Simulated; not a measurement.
How long does HSE06 take for Si47O95?

The system is a supercell of composition Si47O95 with a charge of −2 per cell. A run at the HSE06 level (142 atoms, 1×1×1 k mesh) took 12 min, on 8 threads of an Intel Xeon at 2.5 GHz (Skylake/Cascade Lake), building on an earlier run.

Cell: 142 atoms, edges of 11.362, 14.372 and 14.189 Å, angles of 90°, 90° and 108.4°, 15.48 Å³ per atom. Single points with forces, run with an electronic-structure code. Settings: a 1×1×1 k mesh; no spin polarisation.

Method  Basis                         Gap (eV)  Largest force (eV/Å)  Wall time  Hardware                                                 Notes
PBE     PAW (an earlier set), 420 eV  2.94      0.031                 6.7 s      1 × NVIDIA H100 + 4 threads, AMD EPYC 7R13 (Zen 3)       started from an earlier run
r²SCAN  PAW (an earlier set), 500 eV  3.48      0.562                 15 s       1 × NVIDIA H100 + 4 threads, AMD EPYC 7R13 (Zen 3)
HSE06   PAW (an earlier set), 420 eV  4.54      0.813                 12 min     8 threads, Intel Xeon at 2.5 GHz (Skylake/Cascade Lake)  started from an earlier run; also populations and analysis of states
HSE06   PAW (an earlier set), 420 eV  4.54      0.813                 70 s       1 × NVIDIA H100 + 4 threads, AMD EPYC 7R13 (Zen 3)       started from an earlier run; also populations and analysis of states

No ratio to PBE is drawn for r²SCAN, HSE06 (CPU) or HSE06 (GPU), since the runs differ in hardware or settings. From PBE to HSE06 (CPU) the gap goes from 2.94 to 4.54 eV.

The HSE06 (CPU) run was launched with:
    dft run input.yaml --threads 8 --pin off --max-ram 19783MiB --backend cpu --events-out ev --progress --plain --runs-dir out

Each time is the wall time of a single run on a host shared with other jobs, which makes it rough. Other jobs may have used the GPU too. The times of the program are those of a development build of December 2026. Gaps lie between the cell's highest filled and lowest empty level on the k mesh. The results hold for the settings shown, and need not be converged.
